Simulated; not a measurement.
# Timings for Sc3NbO2: PBE and r²SCAN

The system is a crystal of composition Sc3NbO2. A run at the r²SCAN level (6 atoms, 12×12×4 k mesh) finished in 1.7 min, on 1 thread of an Intel Xeon at 2.7 GHz. Every run below took under five minutes.

Cell: 6 atoms, space group P-3m1, edges of 3.139, 3.139 and 10.176 Å, angles of 90°, 90° and 120°, 14.47 Å³ per atom. Single points with forces, stress, bands on a path, DOS, Bader charges and populations, run with an electronic-structure code. Settings: a 12×12×4 k mesh; no spin polarisation. Each run used 1 thread of an Intel Xeon at 2.7 GHz.

| Method | Basis | Gap (eV) | Pressure (GPa) | Largest force (eV/Å) | Wall time | Notes |
| --- | --- | --- | --- | --- | --- | --- |
| PBE | PAW, 420 eV | none | 0.0 | 0.009 | 77 s | also fields on a grid |
| r²SCAN | PAW, 500 eV | none | −1.6 | 0.178 | 1.7 min |  |

No cost ratio is given, since the runs differ in settings.

The r²SCAN run was launched with `dft run input.yaml --threads 1 --pin off --max-ram 2560MiB --backend cpu --events-out ev --progress --plain --runs-dir out`.

Each time is the wall time of a single run on a shared host, where other jobs can slow it. The program was a development build of December 2026, and later builds may differ in speed. Results belong to these settings; their convergence is not shown here.
